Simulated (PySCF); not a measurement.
What PBE0 and B3LYP cost for C8H12GaN

C8H12GaN (SMILES [GaH3-][n+]1ccc(C2CC2)cc1) has 22 atoms, and is taken here as neutral and with spin multiplicity 1. An NMR calculation at the B3LYP/pcSseg-1 level (254 basis functions) needed 65 s in PySCF, on 1 thread of an Arm Neoverse V2.

Neighbour distances include: Ga–N 2.12 Å, C–N 1.34 Å, C–C 1.39 to 1.51 Å, Ga–H 1.59 Å. NMR calculations, run with PySCF 2.14.0 (with in-house routines). Settings: pcSseg-1 (254 functions); density fitting. Each one ran with 1 thread of an Arm Neoverse V2.

Method  Mean C shielding (ppm)  Mean H shielding (ppm)  HOMO–LUMO gap (eV)  Wall time  Notes
B3LYP   81.8                    27.17                   4.93                65 s
PBE0    86.7                    26.96                   6.11                67 s       continuum solvent, tetrahydrofuran

No cost ratio is given, since the runs differ in settings.

Times are wall-clock times, each measured once on a host shared with other jobs, which makes it rough. Results belong to these settings; their convergence is not shown here.
